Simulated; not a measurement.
# C4H2Zn at 3 levels of theory: results, times and hardware

C4H2Zn has 7 atoms, and is taken here as neutral and with spin multiplicity 3, which need not be its ground state. A run at the PBE0-D4/def2-TZVP level (184 basis functions) finished in 17 s, on 4 threads of an Arm Neoverse V2. Every run below took under a minute.

Neighbour distances: Zn–C 1.86 Å, C–C 1.22 Å, C–H 1.08 Å. Single points, computed with an electronic-structure code. Settings: def2-TZVP (184 functions); unrestricted; no search from other starts. Each run used 4 threads of an Arm Neoverse V2.
- PBE-D4 (started from an earlier run): 14 s; energy −1932.31697 hartree
- r²SCAN-D4 (started from an earlier run): 37 s; energy −1932.67539 hartree
- PBE0-D4: 17 s; energy −1932.33429 hartree

No ratio to PBE-D4 is drawn for r²SCAN-D4 or PBE0-D4, because of different settings or a start from an earlier run.

The PBE0-D4 run was launched with `dft run in.yaml --threads 4 --pin off --events-out ev --progress --plain --max-ram 3916MiB`.

Each time is the wall time of a single run on a host shared with other jobs, which makes it rough. The program was a development build of December 2026, and later builds may differ in speed. Results belong to these settings; their convergence is not shown here.
